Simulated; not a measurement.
# Timings for SrCaPb6: PBE and r²SCAN

The system is a crystal of composition SrCaPb6. A relaxation of cell and atoms at the r²SCAN level (8 atoms, 8×8×4 k mesh) finished in 2.7 min, on 1 thread of an Intel Xeon Platinum 8488C (Sapphire Rapids). Every run below took under five minutes.

Starting cell: 8 atoms, space group P4/mmm, edges of 4.961, 4.961 and 9.912 Å, angles of 90°, 30.50 Å³ per atom. Relaxations of cell and atoms, run with an electronic-structure code. Settings: an 8×8×4 k mesh; no spin polarisation.
- PBE (plane waves to 420 eV with PAW): 3.2 min on 1 thread of an Intel Xeon at 2.5 GHz (Skylake/Cascade Lake); relaxed volume 31.44 Å³/atom, no gap
- r²SCAN (plane waves to 500 eV with PAW): 2.7 min on 1 thread of an Intel Xeon Platinum 8488C (Sapphire Rapids); relaxed volume 30.56 Å³/atom, no gap

No cost ratio is given, since the runs differ in hardware and settings.

The r²SCAN run was launched with `dft run input.yaml --threads 1 --pin off --max-ram 2560MiB --backend cpu --events-out ev --progress --plain --runs-dir out`.

Times are wall-clock times, each measured once on a host shared with other jobs, which makes it rough. The times of the program are those of a development build of December 2026. The results hold for the settings shown, and need not be converged.
